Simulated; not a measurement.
# What PBE and PBE0 cost for C12H26O

C12H26O has 39 atoms, and is taken here with a charge of −1 and with spin multiplicity 2. A run at the PBE0-D4/def2-SVP level (312 basis functions) finished in 23 s, on 6 threads of an Intel Xeon 6975P-C (Granite Rapids). Every run below took under a minute.

Neighbour distances: C–O 1.42 Å, C–C 1.52 to 1.54 Å, O–H 0.97 Å, C–H 1.11 to 1.12 Å. Single points, computed with an electronic-structure code. Settings: def2-SVP (312 functions); unrestricted; no search from other starts. Each run used 6 threads of an Intel Xeon 6975P-C (Granite Rapids).

| Method | Energy (hartree) | Wall time | Notes |
| --- | --- | --- | --- |
| PBE-D4 | −546.95865 | 5.5 s | started from an earlier run |
| PBE0-D4 | −547.04325 | 23 s |  |

No cost ratio is given, since the runs differ in settings. The highest filled level lies above zero in at least one run, where the extra charge is then held only by the finite basis.

The PBE0-D4 run was launched with `dft run in.yaml --threads 6 --pin off --events-out ev --progress --plain --max-ram 7833MiB`.

Times are wall-clock times, each measured once on a host shared with other jobs, which makes it rough. The program was a development build of December 2026, and later builds may differ in speed. The results hold for the settings shown, and need not be converged.
